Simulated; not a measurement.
# CH5Si2: results and run times by method

CH5Si2 has 8 atoms, and is taken here with a charge of +1 and with spin multiplicity 1. A run at the r²SCAN-D4/def2-SVP level (75 basis functions) needed 2.9 s, on 1 thread of an Intel Xeon at 2.5 GHz (Skylake/Cascade Lake). Every run below took under ten seconds.

Neighbour distances: Si–Si 2.43 Å, Si–C 1.90 Å, Si–H 1.47 Å, C–H 1.09 Å. Single points, run with an electronic-structure code. Each run used 1 thread of an Intel Xeon at 2.5 GHz (Skylake/Cascade Lake).
- r²SCAN-D4 (def2-SVP, 75 functions; no search from other starts): 2.9 s; energy −619.42810 hartree
- HF (STO-3G, 28 functions): 0.38 s; energy −611.30081 hartree

No cost ratio is given, since the runs differ in settings.

The r²SCAN-D4/def2-SVP run was launched with `dft run input.yaml --threads 1 --pin off --max-ram 2610MiB --events-out events.jsonl --progress --plain --runs-dir runs`.

Each time is the wall time of a single run on a host shared with other jobs, which makes it rough. The times of the program are those of a development build of December 2026. Unless noted, its times include a search for a lower state from other starts. Results belong to these settings; their convergence is not shown here.
